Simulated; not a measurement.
# What r²SCAN and PBE0 cost for C2NSi

C2NSi (SMILES N#CC#[Si+]) has 4 atoms, and is taken here with a charge of +1 and with spin multiplicity 1. A run at the PBE0/def2-TZVPD level (154 basis functions) took 4.2 s, on 2 threads of an Arm Neoverse V1. Every run below took under ten seconds.

Neighbour distances: Si–C 1.81 Å, C–N 1.18 Å, C–C 1.31 Å. Single points, computed with an electronic-structure code. Hardware for each run: 2 threads of an Arm Neoverse V1.
- r²SCAN-D4 (def2-SVP, 60 functions; no search from other starts): 1.3 s; energy −419.63866 hartree
- HF (STO-3G, 24 functions): 0.20 s; energy −413.74253 hartree

No ratio is drawn from the two times, since the runs differ in settings.

Another geometry was used too. Neighbour distances: Si–C 1.79 Å, C–N 1.20 Å, C–C 1.31 Å. Single point, computed with an electronic-structure code. Settings: def2-TZVPD (154 functions). PBE0 took 4.2 s on 2 threads of an Arm Neoverse V1. Result: energy −419.71362 hartree.

The PBE0/def2-TZVPD run was launched with `dft run input.yaml --threads 2 --pin off --max-ram 4350MiB --events-out events.jsonl --progress --plain --runs-dir runs`.

Times are wall-clock times, each measured once on a shared host, where other jobs can slow it. The times of the program are those of a development build of December 2026. Unless noted, its times include a search for a lower state from other starts. Results belong to these settings; their convergence is not shown here.
